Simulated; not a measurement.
The cost of calculations on C12H14

C12H14 (SMILES C=CC=CC=CC=CC=CC=C) has 26 atoms, and is taken here as neutral and with spin multiplicity 1. A run at the RPA@PBE/def2-SVP level (238 basis functions) needed 12 s, on 4 threads of an Arm Neoverse V2, building on an earlier run. Every run below took under five minutes.

Neighbour distances: C–C 1.35 to 1.44 Å, C–H 1.09 to 1.10 Å. Single points, run with an electronic-structure code. Settings: no search from other starts. Each run used 4 threads of an Arm Neoverse V2.

Method     Basis                      Energy (hartree)  Correlation energy (hartree)  HOMO–LUMO gap (eV)  Wall time  Notes
PBE-D4     def2-SVP (238 functions)   −464.68210        –                             1.77                4.0 s      started from an earlier run
r²SCAN-D4  def2-TZVP (456 functions)  −465.50381        –                             1.91                15 s       started from an earlier run
HF         6-31G (136 functions)      −462.29818        –                             7.78                1.6 s
B3LYP-D4   6-31G (136 functions)      −465.55449        –                             2.85                3.0 s
PBE0-D4    def2-SVP (238 functions)   −464.72899        –                             3.11                7.0 s      started from an earlier run
B2PLYP     def2-TZVP (456 functions)  −465.33987        –                             –                   1.8 min    12 frozen orbitals; started from an earlier run; also forces
MP2        def2-SVP (238 functions)   −463.71915        −1.58609                      –                   14 s       12 frozen orbitals; started from an earlier run
RPA@PBE    def2-SVP (238 functions)   −464.60377        −2.56854                      –                   12 s       12 frozen orbitals; started from an earlier run

With matching settings and hardware, B3LYP-D4/6-31G took about 1.9 times as long as HF/6-31G. No ratio to HF/6-31G is drawn for the other higher levels, since the runs differ in settings.

The RPA@PBE/def2-SVP run was launched with:
    dft run in.yaml --threads 4 --pin off --events-out ev --progress --plain --max-ram 6963MiB

Each time is the wall time of a single run on a host shared with other jobs, which makes it rough. The program was a development build of December 2026, and later builds may differ in speed. The results hold for the settings shown, and need not be converged.
